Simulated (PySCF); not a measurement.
C5H10FOPSi: results and run times by method

C5H10FOPSi (SMILES CC(=O)P1CC(F)C1[SiH3]) has 19 atoms, and is taken here as neutral and with spin multiplicity 1. An NMR calculation at the PBE0/pcSseg-1 level (217 basis functions) finished in 34 s in PySCF, on 1 thread of an Arm Neoverse V2. Every run below took under a minute.

Neighbour distances include: C–P 1.87 to 1.89 Å, Si–C 1.90 Å, C–F 1.37 Å, C–O 1.21 Å. NMR calculations, run with PySCF 2.14.0 (with in-house routines). Settings: pcSseg-1 (217 functions); density fitting. Hardware for each run: 1 thread of an Arm Neoverse V2.

Method  Mean C shielding (ppm)  Mean H shielding (ppm)  HOMO–LUMO gap (eV)  Wall time  Notes
PBE     93.9                    28.01                   3.31                48 s
PBE0    98.6                    28.00                   5.73                34 s       continuum solvent, methanol

No cost ratio is given, since the runs differ in settings.

Each time is the wall time of a single run on a shared host, where other jobs can slow it. The results hold for the settings shown, and need not be converged.
